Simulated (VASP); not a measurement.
# What PBE and PBE0 cost for LaAs

The system is a slab of composition LaAs. A run at the PBE0 level (2 atoms, 6×6×1 k mesh) needed 30 min in VASP, with 1 MPI rank on an Intel Xeon.

Cell: 2 atoms, edges of 4.947, 4.947 and 24.600 Å, angles of 90°, 90° and 120°. Single points with forces and stress, computed with VASP 6.6.1. Settings: a 6×6×1 k mesh; no spin polarisation.
- PBE (plane waves to 400 eV with PAW (As, La)): 1.8 min with 1 MPI rank on an Intel Xeon Platinum 8481C (Sapphire Rapids); gap 1.23 eV
- r²SCAN (plane waves to 440 eV with PAW (As, La)): 15 min with 1 MPI rank on an Intel Xeon Platinum 8481C (Sapphire Rapids); gap 1.64 eV
- PBE0 (plane waves to 400 eV with PAW (As, La); also fields on a grid): 30 min with 1 MPI rank on an Intel Xeon; gap 2.67 eV

No ratio to PBE is drawn for r²SCAN or PBE0, since the runs differ in hardware or settings. From PBE to PBE0 the gap goes from 1.23 to 2.67 eV. The times of r²SCAN and PBE0 include a first step with PBE, which took 3.6 min and 50 s.

Each step of the PBE0 run was launched with `mpirun -np 1 vasp_std > vasp.out`.

Each time is the wall time of a single run on a host shared with other jobs, which makes it rough. Gaps lie between the cell's highest filled and lowest empty level on the k mesh. The results hold for the settings shown, and need not be converged.
